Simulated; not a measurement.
The cost of calculations on C2H5B3

C2H5B3 has 10 atoms, and is taken here with a charge of −1 and with spin multiplicity 2. A run at the PBE0-D4/def2-TZVPD level (230 basis functions) needed 28 s, on 4 threads of an Arm Neoverse V2, building on an earlier run.

Neighbour distances include: C–C 1.51 Å, B–C 1.51 to 1.74 Å, B–B 1.70 to 1.85 Å, C–H 1.08 to 1.09 Å. Single points, computed with an electronic-structure code. Settings: def2-TZVPD (230 functions); unrestricted; no search from other starts; started from an earlier run. Each one ran with 4 threads of an Arm Neoverse V2.

Method     Energy (hartree)  Wall time
PBE-D4     −153.51513        19 s
r²SCAN-D4  −153.63681        38 s
PBE0-D4    −153.53788        28 s

No ratio to PBE-D4 is drawn for r²SCAN-D4 or PBE0-D4, because of a start from an earlier run. The highest filled level lies above zero in at least one run, where the extra charge is then held only by the finite basis.

The PBE0-D4 run was launched with:
    dft run in.yaml --threads 4 --pin off --events-out ev --progress --plain --max-ram 3916MiB

Each time is the wall time of a single run on a host shared with other jobs, which makes it rough. The times of the program are those of a development build of December 2026. Results belong to these settings; their convergence is not shown here.
